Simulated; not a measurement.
# C2H7BGa: results and run times by method

C2H7BGa (SMILES C[BH][Ga+][CH3]) has 11 atoms, and is taken here with a charge of +1 and with spin multiplicity 1. A run at the CCSD(T)/def2-SVP level (109 basis functions) took 9.3 s, on 2 threads of an Arm Neoverse V2.

Neighbour distances include: Ga–C 1.92 Å, Ga–B 2.12 Å, B–C 1.53 Å, C–H 1.10 to 1.12 Å. Single points, run with an electronic-structure code. Hardware for each run: 2 threads of an Arm Neoverse V2.

| Method | Basis | Energy (hartree) | Correlation energy (hartree) | Wall time | Notes |
| --- | --- | --- | --- | --- | --- |
| MP2 | def2-TZVPP (239 functions) | −2028.18306 | −0.65004 | 4.8 s | 12 frozen orbitals |
| CCSD(T) | def2-SVP (109 functions) | −2027.78794 | −0.61756 | 9.3 s | 12 frozen orbitals |

No cost ratio is given, since the runs differ in settings.

Another geometry was used too. Neighbour distances include: Ga–C 2.06 Å, Ga–B 2.21 Å, B–C 1.53 Å, C–H 1.09 to 1.10 Å. Single point, computed with an electronic-structure code. Settings: def2-SVP (109 functions); no search from other starts. r²SCAN-D4 took 1.7 s on 2 threads of an Arm Neoverse V2. Result: energy −2029.43728 hartree.

The CCSD(T)/def2-SVP run was launched with `dft run input.yaml --threads 2 --pin off --max-ram 4350MiB --events-out events.jsonl --progress --plain --runs-dir runs`.

Each time is the wall time of a single run on a shared host, where other jobs can slow it. The program was a development build of December 2026, and later builds may differ in speed. Unless noted, its times include a search for a lower state from other starts. Results belong to these settings; their convergence is not shown here.
